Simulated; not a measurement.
# ScIn2Se2: results and run times by method

The system is a crystal of composition ScIn2Se2. A run at the r²SCAN level (10 atoms, 12×12×2 k mesh) took 88 s, on 1 thread of an Intel Xeon 6975P-C (Granite Rapids). Every run below took under five minutes.

Cell: 10 atoms, space group P6_3/mmc, edges of 3.805, 3.805 and 22.017 Å, angles of 90°, 90° and 120°, 27.60 Å³ per atom. Single points with forces and stress, run with an electronic-structure code. Settings: no spin polarisation. Each one ran with 1 thread of an Intel Xeon 6975P-C (Granite Rapids).

| Method | Basis | k mesh | Gap (eV) | Pressure (GPa) | Largest force (eV/Å) | Wall time |
| --- | --- | --- | --- | --- | --- | --- |
| PBE | PAW, 420 eV | 6×6×1 | none | 0.1 | 0.026 | 6.4 s |
| r²SCAN | PAW, 500 eV | 12×12×2 | none | −0.7 | 0.073 | 88 s |

No ratio is drawn from the two times, since the runs differ in settings.

The r²SCAN run was launched with `dft run input.yaml --threads 1 --pin off --max-ram 2560MiB --backend cpu --events-out ev --progress --plain --runs-dir out`.

Times are wall-clock times, each measured once on a host shared with other jobs, which makes it rough. The program was a development build of December 2026, and later builds may differ in speed. Results belong to these settings; their convergence is not shown here.
